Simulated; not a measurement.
# Timings for CCuS2: PBE, CCSD(T) and more

CCuS2 (SMILES S=C=S.[Cu+]) has 4 atoms, and is taken here with a charge of +1 and with spin multiplicity 1. A run at the CCSD(T)/def2-TZVPPD level (206 basis functions) needed 16 s, on 4 threads of an Arm Neoverse V2. Every run below took under a minute.

Neighbour distances: C–S 1.52 to 1.60 Å. No bond of normal length joins Cu and CS2, which come within 3.19 Å. Single points, run with an electronic-structure code. Settings: def2-TZVPPD (206 functions). Each run used 4 threads of an Arm Neoverse V2.

| Method | Energy (hartree) | Correlation energy (hartree) | HOMO–LUMO gap (eV) | Wall time | Notes |
| --- | --- | --- | --- | --- | --- |
| PBE-D4 | −2474.14046 | – | – | 4.3 s |  |
| r²SCAN-D4 | −2474.66733 | – | – | 3.4 s |  |
| B3LYP-D4 | −2474.85221 | – | – | 2.5 s |  |
| PBE0-D4 | −2474.19729 | – | 3.05 | 2.5 s |  |
| ωB97M-V | −2474.62295 | – | – | 7.0 s |  |
| CCSD(T) | −2472.61736 | −0.95354 | – | 16 s | 20 frozen orbitals |

With matching settings and hardware, r²SCAN-D4 took about 0.80 times as long as PBE-D4, ωB97M-V about 1.6 times and CCSD(T) about 3.6 times. A ratio under one can come from fewer iterations or a quieter host.

The CCSD(T) run was launched with `dft run in.yaml --threads 4 --pin off --events-out ev --progress --plain --max-ram 9574MiB`.

Each time is the wall time of a single run on a shared host, where other jobs can slow it. The times of the program are those of a development build of December 2026. Unless noted, its times include a search for a lower state from other starts. Results belong to these settings; their convergence is not shown here.
